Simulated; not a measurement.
# The cost of calculations on SiN2H4

SiN2H4 (SMILES N.N#[SiH]) has 7 atoms, and is taken here as neutral and with spin multiplicity 1. A run at the r²SCAN-D4/def2-SVP level (66 basis functions) finished in 0.78 s, on 2 threads of an Arm Neoverse V2.

Neighbour distances: Si–N 1.56 Å, Si–H 1.44 Å, N–H 1.01 Å. No bond of normal length joins SiNH and NH3, which come within 2.57 Å. Single points, run with an electronic-structure code. Hardware for each run: 2 threads of an Arm Neoverse V2.
- r²SCAN-D4 (def2-SVP, 66 functions; no search from other starts): 0.78 s; energy −401.01317 hartree
- HF (STO-3G, 23 functions): 0.06 s; energy −395.18673 hartree

No ratio is drawn from the two times, since the runs differ in settings.

The r²SCAN-D4/def2-SVP run was launched with `dft run input.yaml --threads 2 --pin off --max-ram 4350MiB --events-out events.jsonl --progress --plain --runs-dir runs`.

Times are wall-clock times, each measured once on a shared host, where other jobs can slow it. The program was a development build of December 2026, and later builds may differ in speed. Unless noted, its times include a search for a lower state from other starts. Results belong to these settings; their convergence is not shown here.
